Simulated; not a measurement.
# What PBE and CCSD(T) cost for CH5GeN

CH5GeN has 8 atoms, and is taken here as neutral and with spin multiplicity 1. A run at the CCSD(T)/def2-TZVPP level (180 basis functions) took 63 s, on 2 threads of an Arm Neoverse V2. Every run below took under five minutes.

Neighbour distances: Ge–C 1.97 Å, C–N 1.30 Å, Ge–H 1.54 to 1.56 Å, N–H 1.02 Å. Single points, computed with an electronic-structure code. Settings: def2-TZVPP (180 functions). Each run used 2 threads of an Arm Neoverse V2.

| Method | Energy (hartree) | Correlation energy (hartree) | HOMO–LUMO gap (eV) | Wall time | Notes |
| --- | --- | --- | --- | --- | --- |
| PBE-D4 | −2172.37673 | – | – | 1.8 s |  |
| r²SCAN-D4 | −2172.74517 | – | – | 4.0 s |  |
| B3LYP-D4 | −2172.87308 | – | – | 2.8 s |  |
| PBE0-D4 | −2172.43695 | – | 4.82 | 2.8 s |  |
| ωB97M-V | −2172.64752 | – | – | 9.0 s |  |
| CCSD(T) | −2171.21889 | −0.67557 | – | 63 s | 11 frozen orbitals |

On like hardware and at like settings, r²SCAN-D4 took about 2.2 times as long as PBE-D4, ωB97M-V about 5.0 times and CCSD(T) about 35 times.

The CCSD(T) run was launched with `dft run in.yaml --threads 2 --pin off --events-out ev --progress --plain --max-ram 4352MiB`.

Times are wall-clock times, each measured once on a host shared with other jobs, which makes it rough. The program was a development build of December 2026, and later builds may differ in speed. Unless noted, its times include a search for a lower state from other starts. The results hold for the settings shown, and need not be converged.
